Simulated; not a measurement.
# The cost of calculations on C6H12

C6H12 has 18 atoms, and is taken here with a charge of +1 and with spin multiplicity 2. A run at the MP2/def2-QZVPP level (702 basis functions) needed 6.5 s, on one NVIDIA H100 GPU and 2 threads of an AMD EPYC 7R13 (Zen 3).

Neighbour distances: C–C 1.33 to 1.54 Å, C–H 1.08 to 1.10 Å. Single points, run with an electronic-structure code. Settings: unrestricted. Each run used one NVIDIA H100 GPU and 2 threads of an AMD EPYC 7R13 (Zen 3).

| Method | Basis | Energy (hartree) | Correlation energy (hartree) | Wall time | Notes |
| --- | --- | --- | --- | --- | --- |
| PBE-D4 | def2-TZVPP (354 functions) | −235.25946 | – | 17 s |  |
| r²SCAN-D4 | def2-TZVPP (354 functions) | −235.43921 | – | 14 s |  |
| B3LYP-D4 | def2-TZVPP (354 functions) | −235.61636 | – | 13 s |  |
| PBE0-D4 | def2-TZVPP (354 functions) | −235.29758 | – | 12 s |  |
| ωB97M-V | def2-TZVPP (354 functions) | −235.44210 | – | 17 s |  |
| B2PLYP | def2-TZVPP (354 functions) | −235.34950 | – | 9.0 s | 6 frozen orbitals |
| MP2 | def2-TZVPP (354 functions) | −234.93378 | −0.97176 | 3.5 s | 6 frozen orbitals |
| MP2 | def2-QZVPP (702 functions) | −235.00676 | −1.03362 | 6.5 s | 6 frozen orbitals |

No ratio to PBE-D4/def2-TZVPP is drawn for the higher levels, because of different settings or searches for a lower state.

Another geometry was used too. Neighbour distances: C–C 1.33 to 1.53 Å, C–H 1.08 to 1.10 Å. Single point, computed with an electronic-structure code. Settings: def2-mTZVP (150 functions); restricted open-shell; density fitting; scalar-relativistic; low accuracy setting. CCSD (6 frozen orbitals) took 71 s on 4 threads of an Arm Neoverse V2. Result: energy −234.85617 hartree, correlation energy −0.84420 hartree.

The MP2/def2-QZVPP run was launched with `dft run in.yaml --threads 2 --pin off --events-out ev --progress --plain --max-ram 22528MiB --backend cuda --devices 0, --max-vram 18GiB`.

Times are wall-clock times, each measured once on a host shared with other jobs, which makes it rough. Other jobs may have used the GPU too. The times of the program are those of a development build of December 2026. Unless noted, its times include a search for a lower state from other starts. The results hold for the settings shown, and need not be converged.
